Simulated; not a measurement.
# How long does PBE0 take for C4NiO4?

C4NiO4 has 9 atoms, and is taken here with a charge of +2 and with spin multiplicity 1. A geometry optimisation at the PBE0-D4/def2-SVP level (143 basis functions) needed 72 s, on 1 thread of an Arm Neoverse V2. Every run below took under five minutes.

Neighbour distances at the start: Ni–C 1.88 Å, C–O 1.13 Å. Geometry optimisations, run with an electronic-structure code. Settings: def2-SVP (143 functions).

| Method | Energy (hartree) | Wall time | Hardware |
| --- | --- | --- | --- |
| PBE-D4 | −1959.69413 | 70 s | 1 thread, Intel Xeon at 2.5 GHz (Skylake/Cascade Lake) |
| PBE0-D4 | −1959.63387 | 72 s | 1 thread, Arm Neoverse V2 |

No cost ratio is given, since the runs differ in hardware.

The PBE0-D4 run was launched with `dft run input.yaml --threads 1 --pin off --max-ram 2560MiB --backend cpu --events-out ev --progress --plain --runs-dir out`.

Each time is the wall time of a single run on a host shared with other jobs, which makes it rough. The times of the program are those of a development build of December 2026. Unless noted, its times include a search for a lower state from other starts. The results hold for the settings shown, and need not be converged.
